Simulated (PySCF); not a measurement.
Timings for C5H12GeSi: B97-2 and PBE0

C5H12GeSi (SMILES [SiH3]C[CH]1C=C[CH2][GeH2]1) has 19 atoms, and is taken here as neutral and with spin multiplicity 1. An NMR calculation at the PBE0/pcSseg-1 level (210 basis functions) took 54 s in PySCF, on 1 thread of an Arm Neoverse V1.

Neighbour distances include: Ge–C 1.97 to 1.99 Å, Si–C 1.89 Å, C–C 1.34 to 1.53 Å, Ge–H 1.54 Å. NMR calculations, run with PySCF 2.14.0 (with in-house routines). Settings: pcSseg-1 (210 functions); density fitting. Each run used 1 thread of an Arm Neoverse V1.

Method  Mean C shielding (ppm)  Mean H shielding (ppm)  HOMO–LUMO gap (eV)  Wall time  Notes
B97-2   115.0                   28.13                   7.16                38 s
PBE0    114.5                   27.98                   7.45                54 s       also field gradients and fields on a grid

No cost ratio is given, since the runs differ in settings.

Times are wall-clock times, each measured once on a host shared with other jobs, which makes it rough. The results hold for the settings shown, and need not be converged.
